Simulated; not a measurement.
How long does CCSD(T) take for CH2BBrZn?

CH2BBrZn (SMILES C=[B][Zn][Br]) has 6 atoms, and is taken here as neutral and with spin multiplicity 1. A run at the CCSD(T)/def2-SVP level (101 basis functions) took 13 s, on 1 thread of an Intel Xeon 6975P-C (Granite Rapids). Every run below took under a minute.

Neighbour distances: Zn–Br 2.23 Å, Zn–B 1.99 Å, B–C 1.39 Å, C–H 1.10 Å. Single points, computed with an electronic-structure code. Each one ran with 1 thread of an Intel Xeon 6975P-C (Granite Rapids).

Method   Basis                       Energy (hartree)  Correlation energy (hartree)  HOMO–LUMO gap (eV)  Dipole (D)  Wall time  Notes
PBE0     def2-TZVPD (200 functions)  −4417.09690       –                             4.36                1.47        8.1 s      also forces
MP2      def2-TZVPP (202 functions)  −4415.31277       −1.35056                      –                   –           6.6 s      16 frozen orbitals
CCSD(T)  def2-SVP (101 functions)    −4414.15578       −0.82480                      –                   –           13 s       16 frozen orbitals

No ratio to PBE0/def2-TZVPD is drawn for MP2/def2-TZVPP or CCSD(T)/def2-SVP, since the runs differ in settings.

Another geometry was used too. Neighbour distances: Zn–Br 2.29 Å, Zn–B 1.97 Å, B–C 1.38 Å, C–H 1.08 Å. Single point, computed with an electronic-structure code. Settings: def2-SVP (101 functions); no search from other starts. r²SCAN-D4 took 1.6 s on 1 thread of an Intel Xeon 6975P-C (Granite Rapids). Result: energy −4417.02313 hartree.

The CCSD(T)/def2-SVP run was launched with:
    dft run input.yaml --threads 1 --pin off --max-ram 2610MiB --events-out events.jsonl --progress --plain --runs-dir runs

Times are wall-clock times, each measured once on a host shared with other jobs, which makes it rough. The program was a development build of December 2026, and later builds may differ in speed. Unless noted, its times include a search for a lower state from other starts. Results belong to these settings; their convergence is not shown here.
